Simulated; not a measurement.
# How long does CCSD(T) take for C2H8MgSi?

C2H8MgSi (SMILES C[SiH2][CH2][MgH]) has 12 atoms, and is taken here as neutral and with spin multiplicity 1. A run at the CCSD(T)/def2-SVP level (104 basis functions) finished in 12 s, on 2 threads of an Arm Neoverse V1. Every run below took under a minute.

Neighbour distances include: Si–C 1.86 to 1.89 Å, Mg–C 2.10 Å, Si–H 1.50 Å, Mg–H 1.70 Å. Single points, computed with an electronic-structure code. Each one ran with 2 threads of an Arm Neoverse V1.

| Method | Basis | Energy (hartree) | Correlation energy (hartree) | HOMO–LUMO gap (eV) | Dipole (D) | Wall time | Notes |
| --- | --- | --- | --- | --- | --- | --- | --- |
| PBE0 | def2-TZVPD (224 functions) | −570.29027 | – | 6.32 | 0.99 | 9.0 s | also forces |
| MP2 | def2-TZVPP (248 functions) | −569.65904 | −0.69563 | – | – | 7.8 s | 8 frozen orbitals |
| CCSD(T) | def2-SVP (104 functions) | −569.21040 | −0.50968 | – | – | 12 s | 8 frozen orbitals |

No ratio to PBE0/def2-TZVPD is drawn for MP2/def2-TZVPP or CCSD(T)/def2-SVP, since the runs differ in settings.

The CCSD(T)/def2-SVP run was launched with `dft run input.yaml --threads 2 --pin off --max-ram 4350MiB --events-out events.jsonl --progress --plain --runs-dir runs`.

Each time is the wall time of a single run on a shared host, where other jobs can slow it. The times of the program are those of a development build of December 2026. Unless noted, its times include a search for a lower state from other starts. Results belong to these settings; their convergence is not shown here.
